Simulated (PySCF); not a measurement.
# Timings for CuH2OCl: RPA@PBE and G₀W₀@PBE0

The system is CuH2OCl in a periodic box. A run at the G₀W₀@PBE0 level (5 atoms, 1×1×1 k mesh) needed 36 s in PySCF, on 2 threads of an Intel Xeon at 2.7 GHz, building on an earlier run. Every run below took under a minute.

Cell: 5 atoms, edges of 13.000, 12.000 and 12.000 Å, angles of 90°. Single points, run with PySCF 2.14.0. Settings: Gaussian basis 6-31g* (all-electron); a 1×1×1 k mesh; no spin polarisation; integrals read from an earlier run. Each one ran with 2 threads of an Intel Xeon at 2.7 GHz.
- RPA@PBE (11 frozen bands; time includes a second solve with a finite-size correction): 37 s; correlation energy −5.065 eV/atom
- G₀W₀@PBE0 (11 frozen bands): 36 s; gap 7.80 eV

No cost ratio is given, because of a start from an earlier run. The 7.80 eV of G₀W₀@PBE0 is a quasiparticle gap; its starting point has 4.90 eV.

The G₀W₀@PBE0 run was launched with `OMP_NUM_THREADS=2 python -u run.py > log`.

Each time is the wall time of a single run on a host shared with other jobs, which makes it rough. Gaps lie between the cell's highest filled and lowest empty level on the k mesh. The results hold for the settings shown, and need not be converged.
